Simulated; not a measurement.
# Timings for Li5AuO4: PBEsol and r²SCAN

The system is a crystal of composition Li5AuO4. A relaxation of cell and atoms at the r²SCAN+rVV10 level (10 atoms, 8×8×8 k mesh) finished in 57 s, on 4 threads of an Arm Neoverse V1.

Starting cell: 10 atoms, space group R-3m, edges of 10.278 Å, angles of 18.9°, 9.97 Å³ per atom. Relaxation of cell and atoms, computed with an electronic-structure code. Settings: plane waves to 500 eV with PAW; an 8×8×8 k mesh; no spin polarisation. r²SCAN+rVV10 took 57 s on 4 threads of an Arm Neoverse V1. Result: relaxed volume 9.87 Å³/atom, no gap.

Starting cell: 10 atoms, space group R-3m, edges of 12.607 Å, angles of 13.9°, 10.08 Å³ per atom. Relaxation of cell and atoms, run with an electronic-structure code. Further output: fields on a grid. Settings: plane waves to 420 eV with PAW; an 8×8×8 k mesh; no spin polarisation. PBEsol took 2.2 min on 4 threads of an Arm Neoverse V1. Result: relaxed volume 9.97 Å³/atom, no gap.

The r²SCAN+rVV10 run was launched with `dft run input.yaml --threads 4 --pin off --max-ram 4608MiB --backend cpu --events-out ev --progress --plain --runs-dir out`.

Times are wall-clock times, each measured once on a shared host, where other jobs can slow it. The program was a development build of December 2026, and later builds may differ in speed. Results belong to these settings; their convergence is not shown here.
